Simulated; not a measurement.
Timings for Al2H4O: PBE, MP2 and more

Al2H4O has 7 atoms, and is taken here with a charge of +1 and with spin multiplicity 2. A run at the MP2/def2-QZVPP level (317 basis functions) needed 4.1 min, on 2 threads of an Arm Neoverse V1. Every run below took under five minutes.

Neighbour distances: Al–O 1.68 Å, Al–H 1.58 Å. Single points, computed with an electronic-structure code. Settings: unrestricted. Hardware for each run: 2 threads of an Arm Neoverse V1.

Method     Basis                       Energy (hartree)  Correlation energy (hartree)  Wall time  Notes
PBE-D4     def2-TZVPP (171 functions)  −561.89884        –                             8.5 s
r²SCAN-D4  def2-TZVPP (171 functions)  −562.16460        –                             19 s
B3LYP-D4   def2-TZVPP (171 functions)  −562.30936        –                             11 s
PBE0-D4    def2-TZVPP (171 functions)  −561.92966        –                             11 s
ωB97M-V    def2-TZVPP (171 functions)  −562.16380        –                             46 s
B2PLYP     def2-TZVPP (171 functions)  −561.95639        –                             18 s       11 frozen orbitals
MP2        def2-QZVPP (317 functions)  −561.18293        −0.35912                      4.1 min    11 frozen orbitals

No ratio to PBE-D4/def2-TZVPP is drawn for the higher levels, because of different settings or searches for a lower state.

The MP2/def2-QZVPP run was launched with:
    dft run in.yaml --threads 2 --pin off --events-out ev --progress --plain --max-ram 4352MiB

Times are wall-clock times, each measured once on a shared host, where other jobs can slow it. The program was a development build of December 2026, and later builds may differ in speed. Unless noted, its times include a search for a lower state from other starts. Results belong to these settings; their convergence is not shown here.
